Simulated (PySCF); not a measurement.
# How long does B3LYP take for C13H13Ce?

C13H13Ce has 27 atoms, and is taken here as neutral and with spin multiplicity 1. A run at the B3LYP level (280 basis functions) needed 34 s in PySCF, on 8 threads of an Arm Neoverse V1, building on an earlier run.

Neighbour distances: Ce–C 2.70 to 2.83 Å, C–C 1.42 Å, C–H 1.09 to 1.10 Å. Single points with forces, run with PySCF 2.14.0. Settings: Ce lcecp-1-SVP with ECP47, C def2-SVP, H def2-SVP (280 functions); density fitting; one f electron in the core, outside the multiplicity; started from an earlier run. Each run used 8 threads of an Arm Neoverse V1.
- BP86: 26 s; energy −535.20748 hartree, HOMO–LUMO gap 3.17 eV, dipole 1.04 D
- revPBE: 26 s; energy −535.05448 hartree, HOMO–LUMO gap 3.24 eV, dipole 1.10 D
- B3LYP: 34 s; energy −535.15404 hartree, HOMO–LUMO gap 4.36 eV, dipole 1.17 D
- PBE0: 32 s; energy −534.55609 hartree, HOMO–LUMO gap 4.76 eV, dipole 1.25 D

No ratio to BP86 is drawn for B3LYP or PBE0, because of a start from an earlier run.

The B3LYP run was launched with `OMP_NUM_THREADS=8 python run.py`.

Each time is the wall time of a single run on a host shared with other jobs, which makes it rough. Results belong to these settings; their convergence is not shown here.
